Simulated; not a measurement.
Timings for HgF2: PBE and r²SCAN

The system is a crystal of composition HgF2. A relaxation of cell and atoms at the r²SCAN+rVV10 level (3 atoms, 8×8×8 k mesh) finished in 25 s, on 2 threads of an AMD EPYC 7R13 (Zen 3).

Starting cell: 3 atoms, space group I4/mmm, edges of 4.177 Å, angles of 126.1°, 126.1° and 79.7°, 15.31 Å³ per atom. Relaxation of cell and atoms, computed with an electronic-structure code. Settings: plane waves to 500 eV with PAW; an 8×8×8 k mesh; no spin polarisation. r²SCAN+rVV10 took 25 s on 2 threads of an AMD EPYC 7R13 (Zen 3). Result: relaxed volume 14.11 Å³/atom, gap 2.21 eV.

Starting cell: 3 atoms, space group I4/mmm, edges of 5.996 Å, angles of 151.9°, 151.9° and 40.2°, 15.96 Å³ per atom. Relaxation of cell and atoms, computed with an electronic-structure code. Settings: plane waves to 420 eV with PAW; a 7×7×7 k mesh; no spin polarisation. PBE took 7.7 s on 1 thread of an Intel Xeon Platinum 8488C (Sapphire Rapids). Result: relaxed volume 16.47 Å³/atom, gap 1.04 eV.

The r²SCAN+rVV10 run was launched with:
    dft run input.yaml --threads 2 --pin off --max-ram 29491MiB --backend cpu --events-out ev --progress --plain --runs-dir out

Times are wall-clock times, each measured once on a shared host, where other jobs can slow it. The program was a development build of December 2026, and later builds may differ in speed. Gaps are read on the k mesh, which can miss the band edges. The results hold for the settings shown, and need not be converged.
